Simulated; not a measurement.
# The cost of calculations on C2H7N3Si

C2H7N3Si (SMILES CN[SiH2]NC#N) has 13 atoms, and is taken here as neutral and with spin multiplicity 1. A run at the CCSD(T)/def2-TZVPP level (295 basis functions) finished in 14 min, on 4 threads of an Arm Neoverse V2.

Neighbour distances include: Si–N 1.70 to 1.76 Å, C–N 1.16 to 1.45 Å, Si–H 1.48 Å, N–H 1.01 Å. Single points, computed with an electronic-structure code. Each one ran with 4 threads of an Arm Neoverse V2.

| Method | Basis | Energy (hartree) | Correlation energy (hartree) | HOMO–LUMO gap (eV) | Dipole (D) | Wall time | Notes |
| --- | --- | --- | --- | --- | --- | --- | --- |
| LDA | def2-TZVPP (295 functions) | −531.06602 | – | 5.50 | – | 1.6 s |  |
| BLYP-D4 | def2-TZVPP (295 functions) | −534.24427 | – | 5.47 | – | 2.5 s |  |
| B97M-V | def2-TZVPP (295 functions) | −534.20614 | – | 6.08 | – | 12 s |  |
| r²SCAN-D4 | def2-TZVPP (295 functions) | −534.14284 | – | 6.32 | 6.03 | 6.0 s | also forces |
| CAM-B3LYP-D4 | def2-TZVPP (295 functions) | −534.20978 | – | 9.95 | – | 4.2 s |  |
| HSE06-D4 | def2-TZVPP (295 functions) | −533.88440 | – | 6.95 | – | 4.1 s |  |
| PBE0-D4 | def2-TZVPP (295 functions) | −533.90453 | – | 7.72 | – | 3.8 s |  |
| B2PLYP | def2-TZVPP (295 functions) | −533.99414 | – | – | – | 7.0 s | 10 frozen orbitals |
| MP2 | def2-QZVPP (565 functions) | −533.38301 | −1.12124 | – | – | 32 s | 10 frozen orbitals |
| RPA@PBE | def2-TZVPP (295 functions) | −533.87026 | −1.69604 | – | – | 7.0 s | 10 frozen orbitals |
| CCSD(T) | def2-TZVPP (295 functions) | −533.37455 | −1.13318 | – | – | 14 min | 10 frozen orbitals |

On like hardware and at like settings, B2PLYP/def2-TZVPP took about 4.5 times as long as LDA/def2-TZVPP, RPA@PBE/def2-TZVPP about 4.5 times and CCSD(T)/def2-TZVPP about 550 times. No ratio to LDA/def2-TZVPP is drawn for r²SCAN-D4/def2-TZVPP or MP2/def2-QZVPP, since the runs differ in settings.

The CCSD(T)/def2-TZVPP run was launched with `dft run in.yaml --threads 4 --pin off --events-out ev --progress --plain --max-ram 10444MiB`.

Each time is the wall time of a single run on a host shared with other jobs, which makes it rough. The program was a development build of December 2026, and later builds may differ in speed. Unless noted, its times include a search for a lower state from other starts. The results hold for the settings shown, and need not be converged.
